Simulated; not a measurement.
# BI3 at 3 levels of theory: results, times and hardware

BI3 has 4 atoms, and is taken here as neutral and with spin multiplicity 3, which need not be its ground state. A run at the CCSD(T)/def2-SVP level (92 basis functions) finished in 2.1 min, on 1 thread of an Arm Neoverse V1.

Neighbour distances: I–I 3.18 Å, B–I 2.14 to 2.27 Å. Single points, computed with an electronic-structure code. Settings: unrestricted; core potential. Each run used 1 thread of an Arm Neoverse V1.

| Method | Basis | Energy (hartree) | Correlation energy (hartree) | Dipole (D) | Wall time | Notes |
| --- | --- | --- | --- | --- | --- | --- |
| PBE0 | def2-TZVPD (214 functions) | −917.96142 | – | 1.75 | 71 s | also forces |
| MP2 | def2-TZVPP (181 functions) | −916.21776 | −1.57686 | – | 62 s | 13 frozen orbitals |
| CCSD(T) | def2-SVP (92 functions) | −915.05184 | −0.46824 | – | 2.1 min | 13 frozen orbitals |

No ratio to PBE0/def2-TZVPD is drawn for MP2/def2-TZVPP or CCSD(T)/def2-SVP, since the runs differ in settings.

The CCSD(T)/def2-SVP run was launched with `dft run input.yaml --threads 1 --pin off --max-ram 2610MiB --events-out events.jsonl --progress --plain --runs-dir runs`.

Each time is the wall time of a single run on a shared host, where other jobs can slow it. The times of the program are those of a development build of December 2026. Unless noted, its times include a search for a lower state from other starts. The results hold for the settings shown, and need not be converged.
